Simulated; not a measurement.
# Timings for CHMg2Te: HF and r²SCAN

CHMg2Te (SMILES [Mg]1[CH]2[Mg][Te]12) has 5 atoms, and is taken here as neutral and with spin multiplicity 2. A run at the r²SCAN-D4/def2-SVP level (81 basis functions) finished in 4.2 s, on 1 thread of an Intel Xeon 6975P-C (Granite Rapids). Every run below took under ten seconds.

Neighbour distances: Mg–Te 2.67 to 3.12 Å, C–Te 2.34 Å, Mg–C 2.04 to 2.15 Å, C–H 1.14 Å. Single points, run with an electronic-structure code. Settings: unrestricted. Each one ran with 1 thread of an Intel Xeon 6975P-C (Granite Rapids).

| Method | Basis | Energy (hartree) | Wall time | Notes |
| --- | --- | --- | --- | --- |
| r²SCAN-D4 | def2-SVP (81 functions) | −706.66666 | 4.2 s | no search from other starts; core potential |
| HF | STO-3G (51 functions) | −6979.21192 | 2.9 s |  |

No cost ratio is given, since the runs differ in settings. ⟨S²⟩ of the unrestricted determinant reaches 1.43, against 0.75 for a pure spin state.

The r²SCAN-D4/def2-SVP run was launched with `dft run input.yaml --threads 1 --pin off --max-ram 2610MiB --events-out events.jsonl --progress --plain --runs-dir runs`.

Each time is the wall time of a single run on a shared host, where other jobs can slow it. The program was a development build of December 2026, and later builds may differ in speed. Unless noted, its times include a search for a lower state from other starts. Results belong to these settings; their convergence is not shown here.
